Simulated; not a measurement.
C6H5Cl3OV: results and run times by method

C6H5Cl3OV has 16 atoms, and is taken here with a charge of −1 and with spin multiplicity 3, which need not be its ground state. A run at the PBE0-D4/def2-TZVP level (403 basis functions) finished in 48 s, on 6 threads of an Intel Xeon at 2.7 GHz. Every run below took under a minute.

Neighbour distances include: V–Cl 2.16 to 2.17 Å, V–O 1.75 Å, C–O 1.36 Å, C–C 1.40 to 1.41 Å. Single points, computed with an electronic-structure code. Settings: def2-TZVP (403 functions); unrestricted; no search from other starts. Hardware for each run: 6 threads of an Intel Xeon at 2.7 GHz.

Method   Energy (hartree)  Wall time  Notes
PBE-D4   −2630.81404       13 s       started from an earlier run
B97M-V   −2631.36399       37 s       started from an earlier run
PBE0-D4  −2630.94934       48 s

No ratio to PBE-D4 is drawn for B97M-V or PBE0-D4, because of different settings or a start from an earlier run. The highest filled level lies above zero in at least one run, where the extra charge is then held only by the finite basis.

The PBE0-D4 run was launched with:
    dft run in.yaml --threads 6 --pin off --events-out ev --progress --plain --max-ram 7833MiB

Times are wall-clock times, each measured once on a shared host, where other jobs can slow it. The program was a development build of December 2026, and later builds may differ in speed. Results belong to these settings; their convergence is not shown here.
